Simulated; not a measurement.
# The cost of calculations on C6HF4

C6HF4 (SMILES Fc1[c]c(F)c(F)cc1F) has 11 atoms, and is taken here as neutral and with spin multiplicity 2. A run at the B2PLYP/def2-TZVPPD level took 36 s, on 8 threads of an Intel Xeon Platinum 8488C (Sapphire Rapids). Every run below took under five minutes.

Neighbour distances: C–F 1.33 Å, C–C 1.37 to 1.39 Å, C–H 1.08 Å. Single points, run with an electronic-structure code. Settings: def2-TZVPPD; unrestricted. Each run used 8 threads of an Intel Xeon Platinum 8488C (Sapphire Rapids).

| Method | Energy (hartree) | Wall time | Notes |
| --- | --- | --- | --- |
| LDA | −624.17161 | 5.0 s |  |
| PBE-D4 | −628.11947 | 7.7 s |  |
| r²SCAN-D4 | −628.47590 | 8.2 s |  |
| B3LYP-D4 | −628.77023 | 18 s |  |
| PBE0-D4 | −628.11999 | 10 s |  |
| ωB97M-V | −628.59169 | 69 s |  |
| B2PLYP | −628.35021 | 36 s | 10 frozen orbitals |

No ratio to PBE-D4 is drawn for the higher levels, because of searches for a lower state.

The B2PLYP run was launched with `dft run input.yaml --threads 8 --pin off --max-ram 22528MiB --backend cpu --events-out ev --progress --plain --runs-dir out`.

Times are wall-clock times, each measured once on a host shared with other jobs, which makes it rough. The program was a development build of December 2026, and later builds may differ in speed. Unless noted, its times include a search for a lower state from other starts. The results hold for the settings shown, and need not be converged.
